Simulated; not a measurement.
# The cost of calculations on GaH2SeCl3

GaH2SeCl3 (SMILES [Cl][GaH2-][Se+](Cl)Cl) has 7 atoms, and is taken here as neutral and with spin multiplicity 1. A run at the r²SCAN-D4/def2-SVP level (128 basis functions) finished in 6.0 s, on 2 threads of an Intel Xeon at 2.5 GHz (Skylake/Cascade Lake). Every run below took under ten seconds.

Neighbour distances: Ga–Se 2.90 Å, Se–Cl 2.13 Å, Ga–Cl 2.08 Å, Ga–H 1.56 Å. Single points, run with an electronic-structure code. Each run used 2 threads of an Intel Xeon at 2.5 GHz (Skylake/Cascade Lake).

| Method | Basis | Energy (hartree) | HOMO–LUMO gap (eV) | Wall time | Notes |
| --- | --- | --- | --- | --- | --- |
| r²SCAN-D4 | def2-SVP (128 functions) | −5707.15936 | 2.54 | 6.0 s | no search from other starts |
| HF | STO-3G (65 functions) | −5639.36136 | – | 2.1 s |  |

No cost ratio is given, since the runs differ in settings.

The r²SCAN-D4/def2-SVP run was launched with `dft run input.yaml --threads 2 --pin off --max-ram 6090MiB --events-out events.jsonl --progress --plain --runs-dir runs`.

Each time is the wall time of a single run on a shared host, where other jobs can slow it. The program was a development build of December 2026, and later builds may differ in speed. Unless noted, its times include a search for a lower state from other starts. Results belong to these settings; their convergence is not shown here.
